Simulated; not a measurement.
# How long does CCSD(T) take for SiN2H5SCl?

SiN2H5SCl (SMILES N[Si](N)(S)Cl) has 10 atoms, and is taken here as neutral and with spin multiplicity 1. A run at the CCSD(T)/def2-TZVPP level (258 basis functions) took 97 s, on 4 threads of an Intel Xeon Platinum 8259CL (Cascade Lake). Every run below took under five minutes.

Neighbour distances include: Si–Cl 2.06 Å, Si–S 2.13 Å, Si–N 1.70 Å, S–H 1.34 Å. Single points, run with an electronic-structure code. Each run used 4 threads of an Intel Xeon Platinum 8259CL (Cascade Lake).

| Method | Basis | Energy (hartree) | Correlation energy (hartree) | HOMO–LUMO gap (eV) | Dipole (D) | Wall time | Notes |
| --- | --- | --- | --- | --- | --- | --- | --- |
| BLYP-D4 | def2-TZVPP (258 functions) | −1260.62154 | – | 5.55 | – | 2.3 s |  |
| revPBE-D4 | def2-TZVPP (258 functions) | −1260.42157 | – | 5.73 | – | 2.2 s |  |
| B97M-V | def2-TZVPP (258 functions) | −1260.34212 | – | 6.29 | – | 8.0 s |  |
| r²SCAN-D4 | def2-TZVPP (258 functions) | −1260.51389 | – | 6.46 | 2.94 | 4.7 s | also forces |
| HSE06-D4 | def2-TZVPP (258 functions) | −1260.09543 | – | 7.09 | – | 4.1 s |  |
| PBE0-D4 | def2-TZVPP (258 functions) | −1260.12327 | – | 7.86 | – | 3.7 s |  |
| ωB97X-V | def2-TZVPP (258 functions) | −1260.44376 | – | 12.15 | – | 8.5 s |  |
| PBE-QIDH | def2-TZVPP (258 functions) | −1259.85066 | – | – | – | 6.0 s | 17 frozen orbitals |
| MP2 | def2-QZVPP (474 functions) | −1259.06088 | −0.99048 | – | – | 21 s | 17 frozen orbitals |
| RPA@PBE | def2-TZVPP (258 functions) | −1259.45929 | −1.48761 | – | – | 4.5 s | 17 frozen orbitals |
| CCSD(T) | def2-TZVPP (258 functions) | −1259.03526 | −1.00382 | – | – | 97 s | 17 frozen orbitals |

At the same numerical settings on the same kind of machine, PBE-QIDH/def2-TZVPP took about 2.6 times as long as BLYP-D4/def2-TZVPP, RPA@PBE/def2-TZVPP about 2.0 times and CCSD(T)/def2-TZVPP about 42 times. No ratio to BLYP-D4/def2-TZVPP is drawn for r²SCAN-D4/def2-TZVPP or MP2/def2-QZVPP, since the runs differ in settings.

Neighbour distances at the start include: Si–Cl 2.09 Å, Si–S 2.16 Å, Si–N 1.72 to 1.73 Å, S–H 1.36 Å. Geometry optimisations, run with an electronic-structure code.

| Method | Basis | Energy (hartree) | Dipole (D) | Wall time | Hardware |
| --- | --- | --- | --- | --- | --- |
| PBE-D4 | def2-SVP (107 functions) | −1259.46598 | 3.00 | 27 s | 1 thread, Arm Neoverse V2 |
| r²SCAN-D4 | def2-SVP (107 functions) | −1259.96891 | 3.27 | 86 s | 1 thread, Arm Neoverse V2 |
| PBE0-D4 | def2-TZVP (203 functions) | −1260.11906 | 2.94 | 32 s | 4 threads, Intel Xeon Platinum 8259CL (Cascade Lake) |

No ratio to PBE-D4/def2-SVP is drawn for r²SCAN-D4/def2-SVP or PBE0-D4/def2-TZVP, because of different hardware or settings or possibly different numbers of steps.

The CCSD(T)/def2-TZVPP run was launched with `dft run in.yaml --threads 4 --pin off --events-out ev --progress --plain --max-ram 10444MiB`.

Times are wall-clock times, each measured once on a host shared with other jobs, which makes it rough. The times of the program are those of a development build of December 2026. Unless noted, its times include a search for a lower state from other starts. The results hold for the settings shown, and need not be converged.
